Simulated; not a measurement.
The cost of calculations on WRu

The system is a crystal of composition WRu. A run at the r²SCAN level (2 atoms, 20×20×14 k mesh) took 84 s, on 1 thread of an Arm Neoverse V2.

Cell: 2 atoms, space group P4/mmm, edges of 2.798, 2.798 and 3.831 Å, angles of 90°, 14.99 Å³ per atom. Single points with forces, stress, bands on a path, DOS, Bader charges and populations, computed with an electronic-structure code. Settings: a 20×20×14 k mesh; no spin polarisation. Each run used 1 thread of an Arm Neoverse V2.

Method  Basis        Gap (eV)  Pressure (GPa)  Wall time  Notes
LDA     PAW, 420 eV  none      −14.9           39 s
PBE     PAW, 420 eV  none      0.0             39 s
r²SCAN  PAW, 500 eV  none      −5.5            84 s       also fields on a grid

No ratio to PBE is drawn for r²SCAN, since the runs differ in settings.

Starting cell: 2 atoms, space group P4/mmm, edges of 3.034, 3.034 and 3.382 Å, angles of 90°, 15.57 Å³ per atom. Relaxation of cell and atoms, computed with an electronic-structure code. Settings: plane waves to 500 eV with PAW; a 6×6×6 k mesh; no spin polarisation. r²SCAN took 29 s on 1 thread of an Arm Neoverse V1. Result: relaxed volume 14.76 Å³/atom, no gap.

The r²SCAN (single point) run was launched with:
    dft run input.yaml --threads 1 --pin off --max-ram 2560MiB --backend cpu --events-out ev --progress --plain --runs-dir out

Times are wall-clock times, each measured once on a host shared with other jobs, which makes it rough. The times of the program are those of a development build of December 2026. Results belong to these settings; their convergence is not shown here.
